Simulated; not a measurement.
# Timings for C5H6BNO: HF and r²SCAN

C5H6BNO (SMILES Bc1cc[nH]c1C=O) has 14 atoms, and is taken here as neutral and with spin multiplicity 1. A run at the r²SCAN-D4/def2-SVP level (142 basis functions) took 1.8 s, on 2 threads of an Intel Xeon 6975P-C (Granite Rapids). Every run below took under ten seconds.

Neighbour distances include: C–O 1.21 Å, C–N 1.35 to 1.37 Å, C–C 1.37 to 1.44 Å, B–C 1.54 Å. Single points, run with an electronic-structure code. Each run used 2 threads of an Intel Xeon 6975P-C (Granite Rapids).
- r²SCAN-D4 (def2-SVP, 142 functions; no search from other starts): 1.8 s; energy −348.48413 hartree, HOMO–LUMO gap 3.13 eV
- HF (STO-3G, 46 functions): 0.22 s; energy −342.40885 hartree

No cost ratio is given, since the runs differ in settings.

The r²SCAN-D4/def2-SVP run was launched with `dft run input.yaml --threads 2 --pin off --max-ram 5220MiB --events-out events.jsonl --progress --plain --runs-dir runs`.

Times are wall-clock times, each measured once on a host shared with other jobs, which makes it rough. The program was a development build of December 2026, and later builds may differ in speed. Unless noted, its times include a search for a lower state from other starts. The results hold for the settings shown, and need not be converged.
